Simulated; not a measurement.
# What r²SCAN and CCSD(T) cost for C3H5Br2FSi

C3H5Br2FSi (SMILES C=C(C)[Si](F)(Br)Br) has 12 atoms, and is taken here as neutral and with spin multiplicity 1. A run at the CCSD(T)/def2-SVP level (163 basis functions) needed 80 s, on 4 threads of an Arm Neoverse V1. Every run below took under five minutes.

Neighbour distances include: Si–Br 2.23 Å, Si–F 1.63 Å, Si–C 1.86 Å, C–C 1.35 to 1.51 Å. Single points, computed with an electronic-structure code. Hardware for each run: 4 threads of an Arm Neoverse V1.

| Method | Basis | Energy (hartree) | Correlation energy (hartree) | Wall time | Notes |
| --- | --- | --- | --- | --- | --- |
| MP2 | def2-TZVPP (332 functions) | −5651.38895 | −1.40920 | 17 s | 27 frozen orbitals |
| CCSD(T) | def2-SVP (163 functions) | −5650.20003 | −1.21673 | 80 s | 27 frozen orbitals |

No cost ratio is given, since the runs differ in settings.

Another geometry was used too. Neighbour distances include: Si–Br 2.20 Å, Si–F 1.60 Å, Si–C 1.87 Å, C–C 1.33 to 1.50 Å. Single point, computed with an electronic-structure code. Settings: def2-SVP (163 functions); no search from other starts. r²SCAN-D4 took 2.8 s on 4 threads of an Arm Neoverse V1. Result: energy −5654.09248 hartree.

The CCSD(T)/def2-SVP run was launched with `dft run input.yaml --threads 4 --pin off --max-ram 7830MiB --events-out events.jsonl --progress --plain --runs-dir runs`.

Times are wall-clock times, each measured once on a host shared with other jobs, which makes it rough. The program was a development build of December 2026, and later builds may differ in speed. Unless noted, its times include a search for a lower state from other starts. Results belong to these settings; their convergence is not shown here.
